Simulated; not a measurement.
# C2H4SSi at 11 levels of theory: results, times and hardware

C2H4SSi (SMILES C#C[SiH2]S) has 8 atoms, and is taken here as neutral and with spin multiplicity 1. A run at the CCSD(T)/def2-TZVPP level (202 basis functions) finished in 66 s, on 2 threads of an Arm Neoverse V1.

Neighbour distances include: Si–S 2.13 Å, Si–C 1.82 Å, C–C 1.21 Å, S–H 1.34 Å. Single points, run with an electronic-structure code. Each run used 2 threads of an Arm Neoverse V1.

| Method | Basis | Energy (hartree) | Correlation energy (hartree) | HOMO–LUMO gap (eV) | Dipole (D) | Wall time | Notes |
| --- | --- | --- | --- | --- | --- | --- | --- |
| LDA | def2-TZVPP (202 functions) | −763.04147 | – | 4.66 | – | 1.5 s |  |
| BLYP-D4 | def2-TZVPP (202 functions) | −766.29646 | – | 4.79 | – | 2.4 s |  |
| B97M-V | def2-TZVPP (202 functions) | −766.14609 | – | 5.44 | – | 12 s |  |
| r²SCAN-D4 | def2-TZVPP (202 functions) | −766.21636 | – | 5.36 | 0.72 | 6.5 s | also forces |
| HSE06-D4 | def2-TZVPP (202 functions) | −765.94227 | – | 6.18 | – | 4.1 s |  |
| PBE0-D4 | def2-TZVPP (202 functions) | −765.96122 | – | 6.96 | – | 3.2 s |  |
| r²SCAN0-D4 | def2-TZVPP (202 functions) | −766.19817 | – | 7.30 | – | 6.5 s |  |
| B2PLYP | def2-TZVPP (202 functions) | −766.00388 | – | – | – | 6.5 s | 12 frozen orbitals |
| MP2 | def2-QZVPP (374 functions) | −765.22338 | −0.64300 | – | – | 24 s | 12 frozen orbitals |
| RPA@PBE | def2-TZVPP (202 functions) | −765.52949 | −1.01940 | – | – | 4.9 s | 12 frozen orbitals |
| CCSD(T) | def2-TZVPP (202 functions) | −765.22772 | −0.67074 | – | – | 66 s | 12 frozen orbitals |

With matching settings and hardware, B2PLYP/def2-TZVPP took about 4.3 times as long as LDA/def2-TZVPP, RPA@PBE/def2-TZVPP about 3.2 times and CCSD(T)/def2-TZVPP about 44 times. No ratio to LDA/def2-TZVPP is drawn for r²SCAN-D4/def2-TZVPP or MP2/def2-QZVPP, since the runs differ in settings.

The CCSD(T)/def2-TZVPP run was launched with `dft run in.yaml --threads 2 --pin off --events-out ev --progress --plain --max-ram 4352MiB`.

Each time is the wall time of a single run on a shared host, where other jobs can slow it. The program was a development build of December 2026, and later builds may differ in speed. Unless noted, its times include a search for a lower state from other starts. Results belong to these settings; their convergence is not shown here.
